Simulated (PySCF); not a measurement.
# What WP04 and PBE0 cost for C5H5FO2

C5H5FO2 (SMILES C=CC1(F)OCC1=O) has 13 atoms, and is taken here as neutral and with spin multiplicity 1. A run at the PBE0/def2-SVP level (137 basis functions) needed 11 s in PySCF, on 1 thread of an Arm Neoverse N1. Every run below took under a minute.

Neighbour distances: C–F 1.37 Å, C–O 1.19 to 1.43 Å, C–C 1.32 to 1.55 Å, C–H 1.08 to 1.09 Å. NMR calculation, run with PySCF 2.14.0 (with in-house routines). Settings: pcSseg-1 (161 functions); density fitting; continuum solvent, water. WP04 took 27 s on 1 thread of an Arm Neoverse N1. Result: mean C shielding 32.5 ppm, mean H shielding 26.09 ppm, HOMO–LUMO gap 4.96 eV.

The geometry is the same as above. Single point, computed with PySCF 2.14.0 (with in-house routines). Settings: def2-SVP (137 functions); density fitting; continuum solvent, water. PBE0 took 11 s on 1 thread of an Arm Neoverse N1. Result: energy −442.95527 hartree, HOMO–LUMO gap 6.05 eV, dipole 2.09 D.

Each time is the wall time of a single run on a shared host, where other jobs can slow it. Results belong to these settings; their convergence is not shown here.
